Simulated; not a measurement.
Timings for CuInBGeH2F: PBE0, CCSD(T) and more

CuInBGeH2F has 7 atoms, and is taken here as neutral and with spin multiplicity 1. A run at the CCSD(T)/def2-SVP level (127 basis functions) finished in 39 s, on 2 threads of an Intel Xeon 6975P-C (Granite Rapids). Every run below took under a minute.

Neighbour distances include: Cu–In 2.89 Å, Cu–Ge 2.48 Å, In–F 2.24 Å, Ge–F 1.97 Å. Single points, run with an electronic-structure code. Settings: core potential. Hardware for each run: 2 threads of an Intel Xeon 6975P-C (Granite Rapids).

Method   Basis                       Energy (hartree)  Correlation energy (hartree)  HOMO–LUMO gap (eV)  Dipole (D)  Wall time  Notes
PBE0     def2-TZVPD (253 functions)  −4033.04270       –                             3.21                3.72        13 s       also forces
MP2      def2-TZVPP (252 functions)  −4030.64907       −1.77219                      –                   –           16 s       20 frozen orbitals
CCSD(T)  def2-SVP (127 functions)    −4029.22979       −1.00213                      –                   –           39 s       20 frozen orbitals

No ratio to PBE0/def2-TZVPD is drawn for MP2/def2-TZVPP or CCSD(T)/def2-SVP, since the runs differ in settings.

The CCSD(T)/def2-SVP run was launched with:
    dft run input.yaml --threads 2 --pin off --max-ram 4350MiB --events-out events.jsonl --progress --plain --runs-dir runs

Times are wall-clock times, each measured once on a shared host, where other jobs can slow it. The program was a development build of December 2026, and later builds may differ in speed. Unless noted, its times include a search for a lower state from other starts. The results hold for the settings shown, and need not be converged.
